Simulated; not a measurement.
# What LDA and CCSD(T) cost for CH6OSSi

CH6OSSi (SMILES OC([SiH3])S) has 10 atoms, and is taken here as neutral and with spin multiplicity 1. A run at the CCSD(T)/def2-TZVPP level (230 basis functions) needed 2.1 min, on 2 threads of an Arm Neoverse V1. Every run below took under five minutes.

Neighbour distances include: C–S 1.79 Å, Si–C 1.91 Å, C–O 1.42 Å, S–H 1.35 Å. Single points, computed with an electronic-structure code. Each run used 2 threads of an Arm Neoverse V1.

| Method | Basis | Energy (hartree) | Correlation energy (hartree) | HOMO–LUMO gap (eV) | Dipole (D) | Wall time | Notes |
| --- | --- | --- | --- | --- | --- | --- | --- |
| LDA | def2-TZVPP (230 functions) | −801.20341 | – | 5.01 | – | 1.8 s |  |
| BLYP-D4 | def2-TZVPP (230 functions) | −804.64197 | – | 5.05 | – | 3.0 s |  |
| B97M-V | def2-TZVPP (230 functions) | −804.46977 | – | 5.65 | – | 14 s |  |
| r²SCAN-D4 | def2-TZVPP (230 functions) | −804.55477 | – | 5.75 | 2.13 | 7.0 s | also forces |
| HSE06-D4 | def2-TZVPP (230 functions) | −804.26443 | – | 6.45 | – | 4.7 s |  |
| PBE0-D4 | def2-TZVPP (230 functions) | −804.28492 | – | 7.23 | – | 4.3 s |  |
| r²SCANh-D4 | def2-TZVPP (230 functions) | −804.54511 | – | 6.51 | – | 8.0 s |  |
| B2PLYP | def2-TZVPP (230 functions) | −804.33260 | – | – | – | 7.5 s | 12 frozen orbitals |
| MP2 | def2-QZVPP (434 functions) | −803.53758 | −0.77807 | – | – | 29 s | 12 frozen orbitals |
| RPA@PBE | def2-TZVPP (230 functions) | −803.90134 | −1.22306 | – | – | 7.5 s | 12 frozen orbitals |
| CCSD(T) | def2-TZVPP (230 functions) | −803.53480 | −0.80137 | – | – | 2.1 min | 12 frozen orbitals |

With matching settings and hardware, B2PLYP/def2-TZVPP took about 4.3 times as long as LDA/def2-TZVPP, RPA@PBE/def2-TZVPP about 4.3 times and CCSD(T)/def2-TZVPP about 71 times. No ratio to LDA/def2-TZVPP is drawn for r²SCAN-D4/def2-TZVPP or MP2/def2-QZVPP, since the runs differ in settings.

The CCSD(T)/def2-TZVPP run was launched with `dft run in.yaml --threads 2 --pin off --events-out ev --progress --plain --max-ram 4352MiB`.

Each time is the wall time of a single run on a shared host, where other jobs can slow it. The times of the program are those of a development build of December 2026. Unless noted, its times include a search for a lower state from other starts. Results belong to these settings; their convergence is not shown here.
